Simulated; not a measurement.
# What PBE and PBE0 cost for C4H12MoO4

C4H12MoO4 has 21 atoms, and is taken here with a charge of −1 and with spin multiplicity 2. A run at the PBE0-D4/def2-TZVP level (360 basis functions) needed 2.5 min, on 4 threads of an Arm Neoverse V1. Every run below took under five minutes.

Neighbour distances: Mo–O 1.88 to 1.93 Å, C–O 1.40 to 1.41 Å, C–H 1.10 to 1.11 Å. Single points, run with an electronic-structure code. Settings: def2-TZVP (360 functions); unrestricted; no search from other starts; core potential. Each one ran with 4 threads of an Arm Neoverse V1.

| Method | Energy (hartree) | Wall time | Notes |
| --- | --- | --- | --- |
| PBE-D4 | −528.52100 | 20 s | started from an earlier run |
| r²SCAN-D4 | −528.80130 | 38 s | started from an earlier run |
| PBE0-D4 | −528.48179 | 2.5 min |  |

No ratio to PBE-D4 is drawn for r²SCAN-D4 or PBE0-D4, because of different settings or a start from an earlier run. The highest filled level lies above zero in at least one run, where the extra charge is then held only by the finite basis. ⟨S²⟩ of the unrestricted determinant reaches 1.01, against 0.75 for a pure spin state.

The PBE0-D4 run was launched with `dft run in.yaml --threads 4 --pin off --events-out ev --progress --plain --max-ram 6963MiB`.

Times are wall-clock times, each measured once on a shared host, where other jobs can slow it. The program was a development build of December 2026, and later builds may differ in speed. Results belong to these settings; their convergence is not shown here.
